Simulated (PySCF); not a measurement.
# How long does CCSD(T) take for LaNH2Cl2?

LaNH2Cl2 has 6 atoms, and is taken here as neutral and with spin multiplicity 1. A run at the CCSD(T)/def2-TZVPP level (199 basis functions) finished in 6.3 min in PySCF, on 2 threads of an Intel Xeon 6975P-C (Granite Rapids). Every run below took under ten minutes.

Neighbour distances: La–Cl 2.63 Å, La–N 2.26 Å, N–H 1.01 to 1.02 Å. Single points, computed with PySCF 2.14.0. Settings: def2-TZVPP (199 functions); density fitting; core potential. Each one ran with 2 threads of an Intel Xeon 6975P-C (Granite Rapids).

| Method | Energy (hartree) | Correlation energy (hartree) | HOMO–LUMO gap (eV) | Dipole (D) | Wall time | Notes |
| --- | --- | --- | --- | --- | --- | --- |
| PBE-D4 | −1007.78439 | – | 3.31 | 3.16 | 8.7 s |  |
| SVWN5 | −1004.71475 | – | 3.33 | 3.22 | 5.7 s |  |
| r²SCAN-D4 | −1008.13279 | – | 3.98 | 3.21 | 13 s |  |
| B3LYP-D4 | −1008.25991 | – | 4.74 | 3.14 | 6.9 s |  |
| PBE0-D4 | −1007.84058 | – | 5.29 | 3.17 | 6.3 s |  |
| ωB97M-V | −1008.05686 | – | 8.88 | 3.09 | 33 s |  |
| PBE-QIDH | −1007.60111 | – | – | – | 7.5 s | 11 frozen orbitals |
| MP2 | −1006.88020 | −0.83528 | – | – | 2.2 s | 11 frozen orbitals |
| CCSD(T) | −1006.95736 | −0.91244 | – | – | 6.3 min | 11 frozen orbitals |

With matching settings and hardware, ωB97M-V took about 3.8 times as long as PBE-D4, PBE-QIDH about 0.86 times and CCSD(T) about 43 times. A ratio under one can come from fewer iterations or a quieter host. No ratio to PBE-D4 is drawn for MP2, because of a very short run. MP2 gives 92 % of the correlation energy of CCSD(T).

The CCSD(T) run was launched with `python input.py`.

Each time is the wall time of a single run on a host shared with other jobs, which makes it rough. Results belong to these settings; their convergence is not shown here.
